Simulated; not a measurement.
# How long does CCSD(T) take for CH3GeO?

CH3GeO (SMILES [CH2]1[O][GeH-]1) has 6 atoms, and is taken here with a charge of −1 and with spin multiplicity 1. A run at the CCSD(T)/def2-SVPD level (105 basis functions) needed 22 s, on 2 threads of an Intel Xeon at 2.5 GHz (Skylake/Cascade Lake). Every run below took under a minute.

Neighbour distances include: Ge–O 1.96 Å, Ge–C 2.00 Å, C–O 1.39 Å, Ge–H 1.63 Å. Single points, run with an electronic-structure code. Each run used 2 threads of an Intel Xeon at 2.5 GHz (Skylake/Cascade Lake).

| Method | Basis | Energy (hartree) | Correlation energy (hartree) | Wall time | Notes |
| --- | --- | --- | --- | --- | --- |
| MP2 | def2-TZVPPD (182 functions) | −2190.52942 | −0.68286 | 10 s | 11 frozen orbitals |
| CCSD(T) | def2-SVPD (105 functions) | −2190.07820 | −0.62705 | 22 s | 11 frozen orbitals |

No cost ratio is given, since the runs differ in settings.

The CCSD(T)/def2-SVPD run was launched with `dft run input.yaml --threads 2 --pin off --max-ram 4350MiB --events-out events.jsonl --progress --plain --runs-dir runs`.

Each time is the wall time of a single run on a shared host, where other jobs can slow it. The times of the program are those of a development build of December 2026. Unless noted, its times include a search for a lower state from other starts. The results hold for the settings shown, and need not be converged.
